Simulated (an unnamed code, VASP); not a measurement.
How long does r²SCAN take for RuBr?

The system is a crystal of composition RuBr. A relaxation of cell and atoms at the r²SCAN level (2 atoms, 18×18×18 k mesh) needed 26 min in VASP, with 1 MPI rank on an Intel Xeon (Emerald Rapids).

Starting cell: 2 atoms, space group Fm-3m, edges of 3.941 Å, angles of 60°, 21.64 Å³ per atom. Relaxation of cell and atoms, run with VASP 6.6.1. Further output: populations. Settings: plane waves to 600 eV with PAW (Br, Ru_pv); an 18×18×18 k mesh; spin-polarised. r²SCAN took 26 min with 1 MPI rank on an Intel Xeon (Emerald Rapids). Result: relaxed volume 21.94 Å³/atom, no gap, net moment 2.91 μB.

The time of r²SCAN includes a first step with PBE, which took 88 s.

Starting cell: 2 atoms, space group Fm-3m, edges of 3.859 Å, angles of 60°, 20.32 Å³ per atom. Relaxation of cell and atoms, run with the unnamed code. Further output: DOS, Bader charges, populations and fields on a grid. Settings: plane waves to 420 eV with fully relativistic PAW; a 9×9×9 k mesh; noncollinear spin; started from an earlier run. PBEsol+SOC result: relaxed volume 17.32 Å³/atom, no gap.

Each step of the r²SCAN run was launched with:
    mpirun -np 1 vasp_std > vasp.out

Each time is the wall time of a single run on a shared host, where other jobs can slow it. The unnamed code was a development build of December 2026. The results hold for the settings shown, and need not be converged.
